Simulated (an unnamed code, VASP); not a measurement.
# GaAsSe3: PBEsol and r²SCAN

The system is a crystal of composition GaAsSe3. A relaxation of cell and atoms at the r²SCAN+rVV10 level (10 atoms, 4×4×4 k mesh) finished in 3.4 min in the unnamed code, on 4 threads of an Arm Neoverse V1.

Starting cell: 10 atoms, space group R3c, edges of 7.135 Å, angles of 55.8°, 23.16 Å³ per atom. Relaxation of cell and atoms, computed with the unnamed code. Settings: plane waves to 500 eV with PAW; a 4×4×4 k mesh; no spin polarisation. r²SCAN+rVV10 took 3.4 min on 4 threads of an Arm Neoverse V1. Result: relaxed volume 24.37 Å³/atom, gap 0.99 eV.

The cell is the same as at the start above. Single point with forces and stress, computed with VASP 6.6.1. Settings: plane waves to 500 eV with PAW (As, Ga_d, Se); a 4×4×4 k mesh; no spin polarisation. PBEsol result: gap 0.90 eV, pressure 0.2 GPa, largest force 0.047 eV/Å.

A busy host probably lengthened the run of PBEsol.

The r²SCAN+rVV10 run was launched with `dft run input.yaml --threads 4 --pin off --max-ram 4608MiB --backend cpu --events-out ev --progress --plain --runs-dir out`.

Each time is the wall time of a single run on a shared host, where other jobs can slow it. The times of the unnamed code are those of a development build of December 2026. Gaps are read on the k mesh, which can miss the band edges. Results belong to these settings; their convergence is not shown here.
